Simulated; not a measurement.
# CH5Al2Cl at 2 levels of theory: results, times and hardware

CH5Al2Cl has 9 atoms, and is taken here as neutral and with spin multiplicity 1. A run at the r²SCAN-D4/def2-SVP level (93 basis functions) took 1.5 s, on 1 thread of an Intel Xeon 6975P-C (Granite Rapids). Every run below took under ten seconds.

Neighbour distances include: Al–Cl 2.24 to 2.25 Å, Al–Al 2.52 Å, Al–C 1.99 Å, Al–H 1.56 to 1.59 Å. Single points, computed with an electronic-structure code. Each run used 1 thread of an Intel Xeon 6975P-C (Granite Rapids).

| Method | Basis | Energy (hartree) | HOMO–LUMO gap (eV) | Wall time | Notes |
| --- | --- | --- | --- | --- | --- |
| r²SCAN-D4 | def2-SVP (93 functions) | −985.77378 | 3.05 | 1.5 s | no search from other starts |
| HF | STO-3G (37 functions) | −972.97950 | – | 0.16 s |  |

No cost ratio is given, since the runs differ in settings.

The r²SCAN-D4/def2-SVP run was launched with `dft run input.yaml --threads 1 --pin off --max-ram 2610MiB --events-out events.jsonl --progress --plain --runs-dir runs`.

Each time is the wall time of a single run on a shared host, where other jobs can slow it. The program was a development build of December 2026, and later builds may differ in speed. Unless noted, its times include a search for a lower state from other starts. Results belong to these settings; their convergence is not shown here.
